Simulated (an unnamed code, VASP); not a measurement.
# How long does r²SCAN take for YbBi2O4I?

The system is a crystal of composition YbBi2O4I. A run at the r²SCAN level (8 atoms, 5×5×2 k mesh) took 64 min in VASP, with 1 MPI rank on an Intel Xeon.

Starting cell: 8 atoms, space group P4/mmm, edges of 3.882, 3.882 and 9.566 Å, angles of 90°, 18.02 Å³ per atom. Relaxation of cell and atoms, computed with the unnamed code. Further output: fields on a grid. Settings: plane waves to 420 eV with PAW; a 5×5×2 k mesh; no spin polarisation; PBE. Result: relaxed volume 19.01 Å³/atom, no gap.

Another cell: 8 atoms, space group P4/mmm, edges of 3.878, 3.878 and 9.560 Å, angles of 90°, 17.97 Å³ per atom. Single point with forces and stress, run with VASP 6.6.1. Settings: plane waves to 800 eV with PAW (Bi_d, I, O, Yb); a 5×5×2 k mesh; no spin polarisation; symmetry off. r²SCAN took 64 min with 1 MPI rank on an Intel Xeon. Result: no gap, pressure 1.1 GPa, largest force 0.367 eV/Å.

The time of r²SCAN includes a first step with PBE, which took 16 min.

Each step of the r²SCAN run was launched with `mpirun -np 1 vasp_std > vasp.out`.

Times are wall-clock times, each measured once on a host shared with other jobs, which makes it rough. Results belong to these settings; their convergence is not shown here.
